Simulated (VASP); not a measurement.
Cd2Se3 at 2 levels of theory: results, times and hardware

The system is a crystal of composition Cd2Se3. A run at the r²SCAN level (5 atoms, 12×12×4 k mesh) took 15 min in VASP, with 1 MPI rank on an Intel Xeon.

Cell: 5 atoms, space group P-6m2, edges of 4.407, 4.407 and 9.169 Å, angles of 90°, 90° and 120°, 30.84 Å³ per atom. Single points with forces and stress, computed with VASP 6.6.1. Settings: a 12×12×4 k mesh; no spin polarisation.

Method  Basis                 Gap (eV)  Pressure (GPa)  Largest force (eV/Å)  Wall time  Hardware
PBE     PAW (Cd, Se), 500 eV  none      0.2             0.043                 2.2 min    1 MPI rank, Intel Xeon (Emerald Rapids)
r²SCAN  PAW (Cd, Se), 550 eV  0.29      −1.2            0.186                 15 min     1 MPI rank, Intel Xeon

No cost ratio is given, since the runs differ in hardware and settings. The time of r²SCAN includes a first step with PBE, which took 2.8 min.

Each step of the r²SCAN run was launched with:
    mpirun -np 1 vasp_std > vasp.out

Each time is the wall time of a single run on a host shared with other jobs, which makes it rough. Gaps are read on the k mesh, which can miss the band edges. Results belong to these settings; their convergence is not shown here.
